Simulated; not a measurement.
# The cost of calculations on CH5AlINSi

CH5AlINSi has 10 atoms, and is taken here as neutral and with spin multiplicity 3, which need not be its ground state. A run at the B97M-V/def2-TZVP level (216 basis functions) took 2.1 min, on 4 threads of an AMD EPYC 7B13 (Zen 3). Every run below took under five minutes.

Neighbour distances include: Al–I 2.46 Å, Al–Si 2.56 Å, Si–N 1.75 Å, Al–N 1.78 Å. Single point with forces, run with an electronic-structure code. Settings: def2-TZVP (216 functions); unrestricted; core potential. B97M-V took 2.1 min on 4 threads of an AMD EPYC 7B13 (Zen 3). Result: energy −925.33799 hartree, dipole 2.04 D.

Another geometry was used too. Neighbour distances include: Al–I 2.58 Å, Al–Si 2.38 Å, Si–N 1.56 Å, Al–N 1.73 Å. The geometry need not be a minimum. Single point, computed with an electronic-structure code. Settings: STO-3G (60 functions); unrestricted. CAM-B3LYP-D3(BJ)-ATM took 6.5 s on 4 threads of an AMD EPYC 7B13 (Zen 3). Result: energy −7473.10050 hartree.

The B97M-V/def2-TZVP run was launched with `dft run in.yaml --threads 4 --pin off --events-out ev --progress --plain --max-ram 10444MiB`.

Times are wall-clock times, each measured once on a host shared with other jobs, which makes it rough. The times of the program are those of a development build of December 2026. Unless noted, its times include a search for a lower state from other starts. The results hold for the settings shown, and need not be converged.
